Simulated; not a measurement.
# CH7BO2Si at 11 levels of theory: results, times and hardware

CH7BO2Si (SMILES BOC[SiH2]O) has 12 atoms, and is taken here as neutral and with spin multiplicity 1. A run at the CCSD(T)/def2-TZVPP level (264 basis functions) took 3.0 min, on 4 threads of an Arm Neoverse V1. Every run below took under five minutes.

Neighbour distances include: Si–O 1.65 Å, Si–C 1.89 Å, C–O 1.43 Å, B–O 1.34 Å. Single points, computed with an electronic-structure code. Hardware for each run: 4 threads of an Arm Neoverse V1.

| Method | Basis | Energy (hartree) | Correlation energy (hartree) | HOMO–LUMO gap (eV) | Dipole (D) | Wall time | Notes |
| --- | --- | --- | --- | --- | --- | --- | --- |
| LDA | def2-TZVPP (264 functions) | −504.34084 | – | 5.30 | – | 1.3 s |  |
| revPBE-D4 | def2-TZVPP (264 functions) | −507.15678 | – | 5.48 | – | 1.9 s |  |
| B97M-V | def2-TZVPP (264 functions) | −507.15842 | – | 6.04 | – | 10 s |  |
| r²SCAN-D4 | def2-TZVPP (264 functions) | −507.12566 | – | 6.07 | 2.24 | 4.8 s | also forces |
| HSE06-D4 | def2-TZVPP (264 functions) | −506.88391 | – | 6.97 | – | 3.1 s |  |
| PBE0-D4 | def2-TZVPP (264 functions) | −506.90232 | – | 7.75 | – | 2.9 s |  |
| r²SCANh-D4 | def2-TZVPP (264 functions) | −507.11342 | – | 6.92 | – | 5.0 s |  |
| PBE-QIDH | def2-TZVPP (264 functions) | −506.78449 | – | – | – | 5.5 s | 9 frozen orbitals |
| MP2 | def2-QZVPP (508 functions) | −506.42090 | −0.93976 | – | – | 25 s | 9 frozen orbitals |
| RPA@PBE | def2-TZVPP (264 functions) | −506.84904 | −1.45002 | – | – | 6.0 s | 9 frozen orbitals |
| CCSD(T) | def2-TZVPP (264 functions) | −506.41115 | −0.95006 | – | – | 3.0 min | 9 frozen orbitals |

On like hardware and at like settings, PBE-QIDH/def2-TZVPP took about 4.2 times as long as LDA/def2-TZVPP, RPA@PBE/def2-TZVPP about 4.6 times and CCSD(T)/def2-TZVPP about 140 times. No ratio to LDA/def2-TZVPP is drawn for r²SCAN-D4/def2-TZVPP or MP2/def2-QZVPP, since the runs differ in settings.

The CCSD(T)/def2-TZVPP run was launched with `dft run in.yaml --threads 4 --pin off --events-out ev --progress --plain --max-ram 10444MiB`.

Each time is the wall time of a single run on a host shared with other jobs, which makes it rough. The program was a development build of December 2026, and later builds may differ in speed. Unless noted, its times include a search for a lower state from other starts. The results hold for the settings shown, and need not be converged.
